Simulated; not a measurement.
# What PBE and B2PLYP cost for Al9

Al9 has 9 atoms, and is taken here as neutral and with spin multiplicity 2. A run at the B2PLYP/def2-TZVP level (333 basis functions) finished in 83 s, on 4 threads of an Arm Neoverse V2, building on an earlier run. Every run below took under five minutes.

Neighbour distances: Al–Al 2.50 to 2.86 Å. Single points, computed with an electronic-structure code. Settings: def2-TZVP (333 functions); unrestricted; no search from other starts. Each one ran with 4 threads of an Arm Neoverse V2.

| Method | Energy (hartree) | Wall time | Notes |
| --- | --- | --- | --- |
| PBE-D4 | −2180.81341 | 21 s | started from an earlier run |
| PBE0-D4 | −2180.97371 | 54 s |  |
| B2PLYP | −2180.89032 | 83 s | 45 frozen orbitals; started from an earlier run |

No ratio to PBE-D4 is drawn for PBE0-D4 or B2PLYP, because of different settings or a start from an earlier run.

The B2PLYP run was launched with `dft run in.yaml --threads 4 --pin off --events-out ev --progress --plain --max-ram 4787MiB`.

Times are wall-clock times, each measured once on a host shared with other jobs, which makes it rough. The times of the program are those of a development build of December 2026. Results belong to these settings; their convergence is not shown here.
